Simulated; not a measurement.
# MgSnAs2 at 2 levels of theory: results, times and hardware

The system is a crystal of composition MgSnAs2. A run at the r²SCAN level (8 atoms, 6×4×4 k mesh) needed 61 s, on 2 threads of an Arm Neoverse V2. Every run below took under five minutes.

Cell: 8 atoms, space group Pmc2_1, edges of 4.237, 7.450 and 7.005 Å, angles of 90°, 27.64 Å³ per atom. Single points with forces, stress and bands on a path, run with an electronic-structure code. Settings: a 6×4×4 k mesh; no spin polarisation. Each one ran with 2 threads of an Arm Neoverse V2.

| Method | Basis | Gap (eV) | Pressure (GPa) | Largest force (eV/Å) | Wall time |
| --- | --- | --- | --- | --- | --- |
| PBE | PAW, 420 eV | 0.17 | 1.7 | 0.156 | 26 s |
| r²SCAN | PAW, 500 eV | 0.51 | 0.0 | 0.001 | 61 s |

No cost ratio is given, since the runs differ in settings.

The r²SCAN run was launched with `dft run input.yaml --threads 2 --pin off --max-ram 3686MiB --backend cpu --events-out ev --progress --plain --runs-dir out`.

Each time is the wall time of a single run on a host shared with other jobs, which makes it rough. The program was a development build of December 2026, and later builds may differ in speed. Gaps are read on the k mesh, which can miss the band edges. The results hold for the settings shown, and need not be converged.
